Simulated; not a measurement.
# The cost of calculations on CHBeFO

CHBeFO (SMILES [CH][O][Be][F]) has 5 atoms, and is taken here as neutral and with spin multiplicity 1. A run at the r²SCAN-D4/def2-SVP level (56 basis functions) finished in 1.0 s, on 1 thread of an Arm Neoverse V2. Every run below took under ten seconds.

Neighbour distances: C–O 1.27 Å, Be–F 1.38 Å, Be–O 1.40 Å, C–H 1.12 Å. Single points, computed with an electronic-structure code. Each one ran with 1 thread of an Arm Neoverse V2.

| Method | Basis | Energy (hartree) | Wall time | Notes |
| --- | --- | --- | --- | --- |
| r²SCAN-D4 | def2-SVP (56 functions) | −228.22237 | 1.0 s | no search from other starts |
| HF | STO-3G (21 functions) | −224.31468 | 0.12 s |  |

No cost ratio is given, since the runs differ in settings.

The r²SCAN-D4/def2-SVP run was launched with `dft run input.yaml --threads 1 --pin off --max-ram 2610MiB --events-out events.jsonl --progress --plain --runs-dir runs`.

Times are wall-clock times, each measured once on a host shared with other jobs, which makes it rough. The program was a development build of December 2026, and later builds may differ in speed. Unless noted, its times include a search for a lower state from other starts. Results belong to these settings; their convergence is not shown here.
